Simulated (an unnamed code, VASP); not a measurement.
# What PBE and HSE06 cost for AlB2As3

The system is a crystal of composition AlB2As3. A run at the HSE06 level (6 atoms, 6×6×6 k mesh) finished in 9.4 min in the unnamed code, on 4 threads of an AMD EPYC (Zen 3).

Cell: 6 atoms, space group Imm2, edges of 6.238 Å, angles of 146.9°, 60.3° and 131.2°, 16.50 Å³ per atom. Single points with forces, stress and bands on a path, computed with the unnamed code. Settings: no spin polarisation. Each one ran with 4 threads of an AMD EPYC (Zen 3).

| Method | Basis | k mesh | Gap (eV) | Pressure (GPa) | Largest force (eV/Å) | Wall time |
| --- | --- | --- | --- | --- | --- | --- |
| PBE | PAW, 420 eV | 8×8×8 | 0.53 | 1.9 | 0.160 | 17 s |
| r²SCAN | PAW, 500 eV | 8×8×8 | 0.82 | 0.0 | 0.003 | 23 s |
| HSE06 | PAW, 420 eV | 6×6×6 | 1.15 | −0.7 | 0.104 | 9.4 min |
| PBE0 | PAW, 420 eV | 6×6×6 | 1.81 | −0.8 | 0.096 | 11 min |

No ratio to PBE is drawn for r²SCAN, HSE06 or PBE0, since the runs differ in settings.

Starting cell: 6 atoms, space group Imm2, edges of 6.273 Å, angles of 146.9°, 60.3° and 131.1°, 16.78 Å³ per atom. Relaxation of cell and atoms, run with VASP 6.6.1. Settings: plane waves to 550 eV with PAW (Al, As, B); an 8×8×8 k mesh; no spin polarisation; r²SCAN with 1 MPI rank on an Intel Xeon. Result: relaxed volume 16.51 Å³/atom, gap 0.81 eV.

The HSE06 run was launched with `dft run input.yaml --threads 4 --pin off --max-ram 6451MiB --backend cpu --events-out ev --progress --plain --runs-dir out`.

Times are wall-clock times, each measured once on a shared host, where other jobs can slow it. The times of the unnamed code are those of a development build of December 2026. Gaps are read on the k mesh, which can miss the band edges. Results belong to these settings; their convergence is not shown here.
